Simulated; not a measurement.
# CHS2Se at 4 levels of theory: results, times and hardware

CHS2Se (SMILES S=CS[Se-]) has 5 atoms, and is taken here with a charge of −1 and with spin multiplicity 1. A run at the CCSD(T)/def2-SVPD level (123 basis functions) needed 13 s, on 2 threads of an Intel Xeon at 2.7 GHz. Every run below took under a minute.

Neighbour distances: Se–S 2.20 Å, C–S 1.66 to 1.70 Å, C–H 1.10 Å. Single points, computed with an electronic-structure code. Hardware for each run: 2 threads of an Intel Xeon at 2.7 GHz.

| Method | Basis | Energy (hartree) | Correlation energy (hartree) | HOMO–LUMO gap (eV) | Wall time | Notes |
| --- | --- | --- | --- | --- | --- | --- |
| PBE0 | def2-TZVPD (195 functions) | −3236.15784 | – | 3.29 | 6.6 s | also forces |
| MP2 | def2-TZVPPD (213 functions) | −3234.22660 | −0.78461 | – | 8.7 s | 20 frozen orbitals |
| CCSD(T) | def2-SVPD (123 functions) | −3233.54951 | −0.71555 | – | 13 s | 20 frozen orbitals |

No ratio to PBE0/def2-TZVPD is drawn for MP2/def2-TZVPPD or CCSD(T)/def2-SVPD, since the runs differ in settings.

Another geometry was used too. Neighbour distances: Se–S 2.16 Å, C–S 1.64 to 1.70 Å, C–H 1.08 Å. Single point, computed with an electronic-structure code. Settings: def2-SVPD (123 functions); no search from other starts. r²SCAN-D4 took 3.0 s on 2 threads of an Intel Xeon at 2.7 GHz. Result: energy −3236.08711 hartree.

The CCSD(T)/def2-SVPD run was launched with `dft run input.yaml --threads 2 --pin off --max-ram 4350MiB --events-out events.jsonl --progress --plain --runs-dir runs`.

Each time is the wall time of a single run on a shared host, where other jobs can slow it. The program was a development build of December 2026, and later builds may differ in speed. Unless noted, its times include a search for a lower state from other starts. The results hold for the settings shown, and need not be converged.
